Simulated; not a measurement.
# The cost of calculations on CH3F3MoOS

CH3F3MoOS has 10 atoms, and is taken here as neutral and with spin multiplicity 1. A run at the CCSD(T)/def2-SVP level (134 basis functions) finished in 50 s, on 2 threads of an Intel Xeon Platinum 8488C (Sapphire Rapids).

Neighbour distances include: Mo–S 2.33 Å, Mo–F 1.84 to 1.85 Å, Mo–O 1.65 Å, C–S 1.81 Å. Single points, run with an electronic-structure code. Settings: core potential. Hardware for each run: 2 threads of an Intel Xeon Platinum 8488C (Sapphire Rapids).
- PBE0 (def2-SVPD, 197 functions; also forces): 7.8 s; energy −880.26189 hartree, HOMO–LUMO gap 3.26 eV, dipole 2.95 D
- MP2 (def2-TZVPP, 295 functions; 10 frozen orbitals): 11 s; energy −880.11629 hartree, correlation energy −1.96104 hartree
- CCSD(T) (def2-SVP, 134 functions; 10 frozen orbitals): 50 s; energy −878.95953 hartree, correlation energy −1.50809 hartree

No ratio to PBE0/def2-SVPD is drawn for MP2/def2-TZVPP or CCSD(T)/def2-SVP, since the runs differ in settings.

Another geometry was used too. Neighbour distances include: Mo–S 2.33 Å, Mo–F 1.76 to 1.78 Å, Mo–O 1.63 Å, C–S 1.82 Å. Single point, run with an electronic-structure code. Settings: def2-SVP (134 functions); no search from other starts; core potential. r²SCAN-D4 took 2.5 s on 2 threads of an Intel Xeon Platinum 8488C (Sapphire Rapids). Result: energy −880.61582 hartree, HOMO–LUMO gap 2.07 eV.

The CCSD(T)/def2-SVP run was launched with `dft run input.yaml --threads 2 --pin off --max-ram 6090MiB --events-out events.jsonl --progress --plain --runs-dir runs`.

Each time is the wall time of a single run on a host shared with other jobs, which makes it rough. The program was a development build of December 2026, and later builds may differ in speed. Unless noted, its times include a search for a lower state from other starts. The results hold for the settings shown, and need not be converged.
